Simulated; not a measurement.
# Ti2Te3: results and run times by method

Ti2Te3 has 5 atoms, and is taken here with a charge of +1 and with spin multiplicity 2. A run at the PBE0-D4/def2-TZVP level (240 basis functions) took 31 s, on 4 threads of an Arm Neoverse V2.

Neighbour distances: Ti–Te 2.65 Å, Ti–Ti 2.39 Å. Single points, computed with an electronic-structure code. Settings: def2-TZVP (240 functions); unrestricted; no search from other starts; core potential. Hardware for each run: 4 threads of an Arm Neoverse V2.

| Method | Energy (hartree) | Wall time | Notes |
| --- | --- | --- | --- |
| PBE-D4 | −2502.53395 | 14 s | started from an earlier run |
| r²SCAN-D4 | −2503.21989 | 83 s | started from an earlier run |
| PBE0-D4 | −2502.57641 | 31 s |  |

No ratio to PBE-D4 is drawn for r²SCAN-D4 or PBE0-D4, because of different settings or a start from an earlier run. ⟨S²⟩ of the unrestricted determinant reaches 1.23, against 0.75 for a pure spin state.

The PBE0-D4 run was launched with `dft run in.yaml --threads 4 --pin off --events-out ev --progress --plain --max-ram 4787MiB`.

Times are wall-clock times, each measured once on a host shared with other jobs, which makes it rough. The times of the program are those of a development build of December 2026. Results belong to these settings; their convergence is not shown here.
